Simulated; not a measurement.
# What r²SCAN and CCSD(T) cost for C2H8GeOSi

C2H8GeOSi (SMILES C=[CH][GeH2][SiH2]O) has 13 atoms, and is taken here as neutral and with spin multiplicity 1. A run at the CCSD(T)/def2-SVP level (132 basis functions) finished in 29 s, on 2 threads of an Arm Neoverse V1. Every run below took under a minute.

Neighbour distances include: Ge–Si 2.40 Å, Ge–C 1.96 Å, Si–O 1.68 Å, C–C 1.34 Å. Single points, computed with an electronic-structure code. Each run used 2 threads of an Arm Neoverse V1.
- MP2 (def2-TZVPP, 295 functions; 17 frozen orbitals): 12 s; energy −2520.60079 hartree, correlation energy −0.95215 hartree
- CCSD(T) (def2-SVP, 132 functions; 17 frozen orbitals): 29 s; energy −2519.95478 hartree, correlation energy −0.86306 hartree

No cost ratio is given, since the runs differ in settings.

Another geometry was used too. Neighbour distances include: Ge–Si 2.34 Å, Ge–C 1.95 Å, Si–O 1.62 Å, C–C 1.32 Å. Single point, run with an electronic-structure code. Settings: def2-SVP (132 functions); no search from other starts. r²SCAN-D4 took 3.6 s on 2 threads of an Arm Neoverse V1. Result: energy −2522.15264 hartree, HOMO–LUMO gap 5.93 eV.

The CCSD(T)/def2-SVP run was launched with `dft run input.yaml --threads 2 --pin off --max-ram 5220MiB --events-out events.jsonl --progress --plain --runs-dir runs`.

Times are wall-clock times, each measured once on a shared host, where other jobs can slow it. The program was a development build of December 2026, and later builds may differ in speed. Unless noted, its times include a search for a lower state from other starts. Results belong to these settings; their convergence is not shown here.
